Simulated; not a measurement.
# Timings for CH6Ge2: HF and r²SCAN

CH6Ge2 (SMILES [CH3][GeH2][GeH]) has 9 atoms, and is taken here as neutral and with spin multiplicity 3, which need not be its ground state. A run at the r²SCAN-D4/def2-SVP level (108 basis functions) took 2.2 s, on 2 threads of an Intel Xeon Platinum 8488C (Sapphire Rapids). Every run below took under ten seconds.

Neighbour distances: Ge–Ge 2.44 Å, Ge–C 1.98 Å, Ge–H 1.54 to 1.59 Å, C–H 1.09 Å. Single points, computed with an electronic-structure code. Settings: unrestricted. Each one ran with 2 threads of an Intel Xeon Platinum 8488C (Sapphire Rapids).

| Method | Basis | Energy (hartree) | Wall time | Notes |
| --- | --- | --- | --- | --- |
| r²SCAN-D4 | def2-SVP (108 functions) | −4195.06448 | 2.2 s | no search from other starts |
| HF | STO-3G (47 functions) | −4144.36226 | 0.34 s |  |

No ratio is drawn from the two times, since the runs differ in settings.

The r²SCAN-D4/def2-SVP run was launched with `dft run input.yaml --threads 2 --pin off --max-ram 4350MiB --events-out events.jsonl --progress --plain --runs-dir runs`.

Each time is the wall time of a single run on a shared host, where other jobs can slow it. The times of the program are those of a development build of December 2026. Unless noted, its times include a search for a lower state from other starts. The results hold for the settings shown, and need not be converged.
